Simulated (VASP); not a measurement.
# Timings for Mg2Cu2Al4: PBE and r²SCAN

The system is a slab of composition Mg2Cu2Al4. A run at the r²SCAN level (8 atoms, 4×3×1 shifted k mesh) finished in 25 min in VASP, with 1 MPI rank on an AMD EPYC (Zen 5).

Cell: 8 atoms, edges of 4.927, 3.932 and 18.289 Å, angles of 90°, 90° and 66.7°. Single point with forces, stress and populations, computed with VASP 6.6.1. Settings: plane waves to 520 eV with PAW (Al, Cu, Mg); a 4×5×1 shifted k mesh; spin-polarised. PBE took 7.1 min with 1 MPI rank on an AMD EPYC (Zen 5). Result: no gap, largest force 1.958 eV/Å.

The forces show that the atoms are well away from equilibrium.

Another structure of this composition: 8 atoms, edges of 5.042, 8.343 and 12.138 Å, angles of 90°, 90° and 78.3°. Single point with forces, stress and populations, computed with VASP 6.6.1. Settings: plane waves to 580 eV with PAW (Al, Cu, Mg); a 4×3×1 shifted k mesh; spin-polarised. r²SCAN took 25 min with 1 MPI rank on an AMD EPYC (Zen 5). Result: no gap, largest force 1.377 eV/Å.

The forces show that the atoms are well away from equilibrium. The time of r²SCAN includes a first step with PBE, which took 8.9 min.

Each step of the r²SCAN run was launched with `mpirun -np 1 vasp_std > vasp.out`.

Each time is the wall time of a single run on a shared host, where other jobs can slow it. The 4×3×1 mesh is coarse, and a denser one would cost more. Results belong to these settings; their convergence is not shown here.
